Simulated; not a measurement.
# What PBE and MP2 cost for HClF

HClF (SMILES F.[Cl]) has 3 atoms, and is taken here as neutral and with spin multiplicity 2. A geometry optimisation at the MP2/def2-TZVPP level (87 basis functions) needed 2.1 min, on 1 thread of an Intel Xeon at 2.5 GHz (Skylake/Cascade Lake).

Neighbour distances at the start: F–H 0.92 Å. No bond of normal length joins HF and Cl, which come within 2.78 Å. Geometry optimisations, run with an electronic-structure code. Settings: unrestricted.

| Method | Basis | Energy (hartree) | Correlation energy (hartree) | Dipole (D) | Wall time | Hardware | Notes |
| --- | --- | --- | --- | --- | --- | --- | --- |
| PBE-D4 | def2-TZVPP (87 functions) | −560.35803 | – | 1.73 | 19 s | 2 threads, Intel Xeon Platinum 8259CL (Cascade Lake) |  |
| r²SCAN-D4 | def2-TZVPP (87 functions) | −560.56835 | – | 1.86 | 38 s | 2 threads, Intel Xeon Platinum 8259CL (Cascade Lake) |  |
| B3LYP-D4 | def2-TZVPP (87 functions) | −560.66319 | – | 1.88 | 20 s | 2 threads, Intel Xeon Platinum 8259CL (Cascade Lake) |  |
| B2PLYP | def2-TZVPP (87 functions) | −560.46169 | – | – | 50 s | 2 threads, Intel Xeon Platinum 8259CL (Cascade Lake) | 6 frozen orbitals |
| MP2 | def2-TZVPP (87 functions) | −559.97295 | −0.42998 | – | 2.1 min | 1 thread, Intel Xeon at 2.5 GHz (Skylake/Cascade Lake) | 6 frozen orbitals |
| CCSD(T) | cc-pV(T+d)Z | −560.01413 | −0.46955 | – | 4.6 min | 4 threads, Arm Neoverse V1 | 6 frozen orbitals |

No ratio to PBE-D4/def2-TZVPP is drawn for the higher levels, because of different hardware or settings or possibly different numbers of steps.

The MP2/def2-TZVPP run was launched with `dft run input.yaml --threads 1 --pin off --max-ram 2560MiB --backend cpu --events-out ev --progress --plain --runs-dir out`.

Times are wall-clock times, each measured once on a shared host, where other jobs can slow it. The program was a development build of December 2026, and later builds may differ in speed. Unless noted, its times include a search for a lower state from other starts. The results hold for the settings shown, and need not be converged.
